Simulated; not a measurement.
# Timings for AlSi2H2F: HF and r²SCAN

AlSi2H2F (SMILES [F][AlH][SiH]=[Si]) has 6 atoms, and is taken here as neutral and with spin multiplicity 3, which need not be its ground state. A run at the r²SCAN-D4/def2-SVP level (78 basis functions) took 13 s, on 1 thread of an AMD EPYC (Zen 3).

Neighbour distances include: Si–Si 2.23 Å, Al–Si 2.42 Å, Al–F 1.66 Å, Si–H 1.54 Å. Single points, run with an electronic-structure code. Settings: unrestricted. Each one ran with 1 thread of an AMD EPYC (Zen 3).

| Method | Basis | Energy (hartree) | Wall time | Notes |
| --- | --- | --- | --- | --- |
| r²SCAN-D4 | def2-SVP (78 functions) | −921.95285 | 13 s | no search from other starts |
| HF | STO-3G (34 functions) | −909.31158 | 5.7 s |  |

No cost ratio is given, since the runs differ in settings. A busy host probably lengthened the run of HF/STO-3G.

The r²SCAN-D4/def2-SVP run was launched with `dft run input.yaml --threads 1 --pin off --max-ram 2610MiB --events-out events.jsonl --progress --plain --runs-dir runs`.

Times are wall-clock times, each measured once on a host shared with other jobs, which makes it rough. The times of the program are those of a development build of December 2026. Unless noted, its times include a search for a lower state from other starts. The results hold for the settings shown, and need not be converged.
